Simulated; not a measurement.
# Timings for Ga4H4O8: PBE, PBE0 and more

Ga4H4O8 has 16 atoms, and is taken here as neutral and with spin multiplicity 3, which need not be its ground state. A run at the PBE0-D4/def2-SVP level (260 basis functions) needed 55 s, on 4 threads of an Arm Neoverse N1. Every run below took under five minutes.

Neighbour distances include: Ga–Ga 2.97 Å, Ga–O 1.79 to 1.96 Å, O–O 1.64 Å, Ga–H 1.55 Å. Single points, computed with an electronic-structure code. Settings: def2-SVP (260 functions); unrestricted; no search from other starts. Each run used 4 threads of an Arm Neoverse N1.

| Method | Energy (hartree) | Wall time | Notes |
| --- | --- | --- | --- |
| PBE-D4 | −8300.55896 | 30 s | started from an earlier run |
| r²SCAN-D4 | −8302.01615 | 60 s | started from an earlier run |
| PBE0-D4 | −8300.67906 | 55 s |  |

No ratio to PBE-D4 is drawn for r²SCAN-D4 or PBE0-D4, because of different settings or a start from an earlier run.

The PBE0-D4 run was launched with `dft run in.yaml --threads 4 --pin off --events-out ev --progress --plain --max-ram 6963MiB`.

Times are wall-clock times, each measured once on a shared host, where other jobs can slow it. The program was a development build of December 2026, and later builds may differ in speed. Results belong to these settings; their convergence is not shown here.
